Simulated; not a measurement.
# Timings for C6H5NO: r²SCAN, CCSD(T) and more

C6H5NO (SMILES C#Cn1ccc(O)c1) has 13 atoms, and is taken here as neutral and with spin multiplicity 1. A run at the CCSD(T)/def2-SVP level (137 basis functions) finished in 53 s, on 2 threads of an Intel Xeon at 2.5 GHz (Skylake/Cascade Lake).

Neighbour distances include: C–O 1.35 Å, C–N 1.34 to 1.39 Å, C–C 1.21 to 1.43 Å, O–H 0.96 Å. Single points, computed with an electronic-structure code. Each run used 2 threads of an Intel Xeon at 2.5 GHz (Skylake/Cascade Lake).
- MP2 (def2-TZVPP, 318 functions; 8 frozen orbitals): 40 s; energy −360.82317 hartree, correlation energy −1.36458 hartree
- CCSD(T) (def2-SVP, 137 functions; 8 frozen orbitals): 53 s; energy −360.24694 hartree, correlation energy −1.19558 hartree

No ratio is drawn from the two times, since the runs differ in settings.

Another geometry was used too. Neighbour distances include: C–O 1.36 Å, C–N 1.34 to 1.38 Å, C–C 1.20 to 1.42 Å, O–H 0.96 Å. Single point, run with an electronic-structure code. Settings: def2-SVP (137 functions); no search from other starts. r²SCAN-D4 took 5.7 s on 2 threads of an Intel Xeon at 2.5 GHz (Skylake/Cascade Lake). Result: energy −361.04513 hartree, HOMO–LUMO gap 4.47 eV.

The CCSD(T)/def2-SVP run was launched with `dft run input.yaml --threads 2 --pin off --max-ram 5220MiB --events-out events.jsonl --progress --plain --runs-dir runs`.

Times are wall-clock times, each measured once on a shared host, where other jobs can slow it. The times of the program are those of a development build of December 2026. Unless noted, its times include a search for a lower state from other starts. The results hold for the settings shown, and need not be converged.
